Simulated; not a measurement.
# C4H6F4: results and run times by method

C4H6F4 has 14 atoms, and is taken here with a charge of +1 and with spin multiplicity 2. A run at the CCSD(T)/def2-TZVPP level (332 basis functions) finished in 5.5 min, on one NVIDIA H100 GPU and 2 threads of an AMD EPYC 7R13 (Zen 3). Every run below took under ten minutes.

Neighbour distances: C–F 1.38 Å, C–C 1.51 Å, C–H 1.09 to 1.10 Å. Single points, computed with an electronic-structure code. Settings: unrestricted. Each run used one NVIDIA H100 GPU and 2 threads of an AMD EPYC 7R13 (Zen 3).

| Method | Basis | Energy (hartree) | Correlation energy (hartree) | Wall time | Notes |
| --- | --- | --- | --- | --- | --- |
| PBE-D4 | def2-TZVPP (332 functions) | −554.65982 | – | 30 s |  |
| r²SCAN-D4 | def2-TZVPP (332 functions) | −554.97091 | – | 36 s |  |
| B3LYP-D4 | def2-TZVPP (332 functions) | −555.22565 | – | 26 s |  |
| PBE0-D4 | def2-TZVPP (332 functions) | −554.64643 | – | 30 s |  |
| ωB97M-V | def2-TZVPP (332 functions) | −555.02416 | – | 42 s |  |
| B2PLYP | def2-TZVPP (332 functions) | −554.84502 | – | 25 s | 8 frozen orbitals |
| MP2 | def2-QZVPP (636 functions) | −554.31099 | −1.80606 | 62 s | 8 frozen orbitals |
| CCSD(T) | def2-TZVPP (332 functions) | −554.24551 | −1.76461 | 5.5 min | 8 frozen orbitals |

No ratio to PBE-D4/def2-TZVPP is drawn for the higher levels, because of different settings or searches for a lower state.

The CCSD(T)/def2-TZVPP run was launched with `dft run in.yaml --threads 2 --pin off --events-out ev --progress --plain --max-ram 32768MiB --backend cuda --devices 0, --max-vram 18GiB`.

Times are wall-clock times, each measured once on a host shared with other jobs, which makes it rough. Other jobs may have used the GPU too. The program was a development build of December 2026, and later builds may differ in speed. Unless noted, its times include a search for a lower state from other starts. Results belong to these settings; their convergence is not shown here.
